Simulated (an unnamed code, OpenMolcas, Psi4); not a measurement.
# What CCSD(T) cost for CH5AlO2

CH5AlO2 (SMILES [CH3][Al]([OH])[OH]) has 9 atoms, and is taken here as neutral and with spin multiplicity 3, which need not be its ground state. A run at the CCSD(T)/def2-SVP level (85 basis functions) needed 70 s in the unnamed code, on 1 thread of an AMD EPYC 9R14 (Zen 4).

Neighbour distances: Al–O 1.70 Å, Al–C 1.93 Å, O–H 0.95 Å, C–H 1.09 Å. Single points, run with the unnamed code. Settings: def2-SVP (85 functions); unrestricted. Each one ran with 1 thread of an AMD EPYC 9R14 (Zen 4).

| Method | Energy (hartree) | Correlation energy (hartree) | Wall time | Notes |
| --- | --- | --- | --- | --- |
| BLYP | −433.60405 | – | 25 s |  |
| SVWN5 | −431.13861 | – | 11 s |  |
| r²SCAN | −433.51595 | – | 77 s |  |
| HF | −432.07310 | – | 17 s |  |
| B3LYP | −433.66146 | – | 31 s |  |
| PBE0 | −433.30576 | – | 28 s |  |
| ωB97M-V | −433.52183 | – | 6.8 min |  |
| PBE-QIDH | −433.11993 | – | 43 s | 8 frozen orbitals |
| MP2 | −432.61881 | −0.54571 | 13 s | 8 frozen orbitals |
| RPA@PBE | −432.98395 | −1.01568 | 35 s | 8 frozen orbitals |
| CCSD(T) | −432.67303 | −0.59993 | 70 s | 8 frozen orbitals |

No ratio to BLYP is drawn for the higher levels, because of different settings or searches for a lower state. MP2 gives 91 % of the correlation energy of CCSD(T).

The geometry is the same as above. Single points, run with Psi4 1.11. Settings: def2-SVP (85 functions); unrestricted.

| Method | Energy (hartree) | Correlation energy (hartree) | Dipole (D) | Hardware | Notes |
| --- | --- | --- | --- | --- | --- |
| HF | −432.05839 | – | 2.49 | 1 thread, Intel Xeon 6975P-C (Granite Rapids) |  |
| HSE06 | −433.33884 | – | 0.64 | 1 thread, Intel Xeon Platinum 8259CL (Cascade Lake) | also forces |
| DSD-PBEP86 | −432.97108 | – | – | 1 thread, Intel Xeon 6975P-C (Granite Rapids) | 8 frozen orbitals; density fitting for correlation |
| MP2 | −432.62856 | −0.57017 | – | 1 thread, Intel Xeon 6975P-C (Granite Rapids) | 8 frozen orbitals |
| MP3 | −432.64891 | −0.59052 | – | 1 thread, Intel Xeon 6975P-C (Granite Rapids) | 8 frozen orbitals |
| CCSD | −432.66087 | −0.60249 | – | 1 thread, Intel Xeon 6975P-C (Granite Rapids) | 8 frozen orbitals |

MP2 gives 95 % of the correlation energy of CCSD.

The geometry is the same as above. Single points, computed with OpenMolcas 26.06. Settings: def2-SVP (85 functions). Each run used 1 thread of an Arm Neoverse V1.

| Method | Energy (hartree) | Dipole (D) | Notes |
| --- | --- | --- | --- |
| PBE | −433.29745 | 0.47 | unrestricted |
| TPSS | −433.68824 | 0.60 | unrestricted |
| HF | −432.06107 | 4.52 | unrestricted |
| B3LYP | −433.66146 | 0.53 | unrestricted |
| CCSD(T) | −432.67495 | – | 8 frozen orbitals; restricted open-shell |

The CCSD(T) (unnamed code) run was launched with `dft run in.yaml --threads 1 --pin off --max-ram 3480MiB --events-out events.jsonl --progress --plain --runs-dir runs`.

Times are wall-clock times, each measured once on a host shared with other jobs, which makes it rough. The unnamed code was a development build of December 2026, and later builds may differ in speed. Unless noted, its times include a search for a lower state from other starts. Results belong to these settings; their convergence is not shown here.
